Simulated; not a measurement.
# SiNHCl at 10 levels of theory: results, times and hardware

SiNHCl has 4 atoms, and is taken here with a charge of +1 and with spin multiplicity 1. A run at the CCSDT(Q)/cc-pVDZ level (55 basis functions) needed 13 s, on one NVIDIA H100 GPU and 2 threads of an AMD EPYC 7R13 (Zen 3). Every run below took under a minute.

Neighbour distances: Si–Cl 2.02 Å, Si–N 1.63 Å, Si–H 1.48 Å. Single points, run with an electronic-structure code. Settings: cc-pVDZ (55 functions).

| Method | Energy (hartree) | Correlation energy (hartree) | Wall time | Hardware | Notes |
| --- | --- | --- | --- | --- | --- |
| PBE | −804.20193 | – | 12 s | 1 thread, AMD EPYC 7R13 (Zen 3) | unrestricted |
| r²SCAN | −804.51914 | – | 24 s | 1 thread, AMD EPYC 7R13 (Zen 3) | unrestricted |
| HF | −803.09202 | – | 2.6 s | 1 thread, AMD EPYC 7R13 (Zen 3) | unrestricted |
| B3LYP | −804.63492 | – | 5.5 s | 1 thread, AMD EPYC 7R13 (Zen 3) | unrestricted |
| PBE0 | −804.26579 | – | 5.5 s | 1 thread, AMD EPYC 7R13 (Zen 3) | unrestricted |
| ωB97M-V | −804.54148 | – | 21 s | 1 thread, AMD EPYC 7R13 (Zen 3) | unrestricted |
| B2PLYP | −804.28081 | – | 7.0 s | 1 thread, AMD EPYC 7R13 (Zen 3) | 11 frozen orbitals; unrestricted |
| RPA@PBE | −803.61223 | −0.56998 | 16 s | 1 thread, AMD EPYC 7R13 (Zen 3) | 11 frozen orbitals; unrestricted |
| CCSD(T) | −803.42667 | −0.38311 | 2.4 s | 1 thread, AMD EPYC 7R13 (Zen 3) | 11 frozen orbitals |
| CCSDT(Q) | −803.43077 | −0.38721 | 13 s | 1 × NVIDIA H100 + 2 threads, AMD EPYC 7R13 (Zen 3) | 11 frozen orbitals |

No ratio to PBE is drawn for the higher levels, because of different hardware or settings or searches for a lower state. ⟨S²⟩ of the unrestricted determinant reaches 0.99, against 0.00 for a pure spin state. CCSDT(Q) lies 4.10 millihartree below CCSD(T).

The CCSDT(Q) run was launched with `dft run in.yaml --threads 2 --pin off --events-out ev --progress --plain --max-ram 23808MiB --backend cuda --devices 0, --max-vram 18GiB`.

Each time is the wall time of a single run on a host shared with other jobs, which makes it rough. Other jobs may have used the GPU too. The program was a development build of December 2026, and later builds may differ in speed. Unless noted, its times include a search for a lower state from other starts. The results hold for the settings shown, and need not be converged.
